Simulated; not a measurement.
# Ba32AsO31: results and run times by method

The system is a supercell of composition Ba32AsO31 with a charge of −1 per cell. A relaxation of the atoms at the HSE06 level (64 atoms, 1×1×1 shifted k mesh) finished in 37 s, on one NVIDIA GB200 GPU and 8 threads of an Arm Neoverse V2. Every run below took under a minute.

Starting cell: 64 atoms, edges of 10.981 Å, angles of 90°, 20.69 Å³ per atom. Relaxation of the atoms, computed with an electronic-structure code. Further output: populations and analysis of states. Settings: plane waves to 420 eV with PAW; a 1×1×1 shifted k mesh; no spin polarisation; symmetry off. HSE06 took 37 s on one NVIDIA GB200 GPU and 8 threads of an Arm Neoverse V2. Result: gap 2.13 eV.

Starting cell: 64 atoms, edges of 10.981 Å, angles of 90°, 20.69 Å³ per atom. Its atoms' positions may differ from those above. Relaxation of the atoms, run with an electronic-structure code. Further output: populations. Settings: plane waves to 420 eV with PAW; a 1×1×1 shifted k mesh; no spin polarisation; symmetry off. PBEsol took 6.2 s on one NVIDIA GB200 GPU and 8 threads of an Arm Neoverse V2. Result: gap 1.33 eV.

The HSE06 run was launched with `dft run in.yaml --threads 8 --pin off --max-ram 118750MiB --runs-dir r --events-out ev --progress --plain --backend cuda --devices 0, --max-vram 170GiB`.

Times are wall-clock times, each measured once on a host shared with other jobs, which makes it rough. Other jobs may have used the GPU too. The times of the program are those of a development build of December 2026. Gaps lie between the cell's highest filled and lowest empty level on the k mesh. Results belong to these settings; their convergence is not shown here.
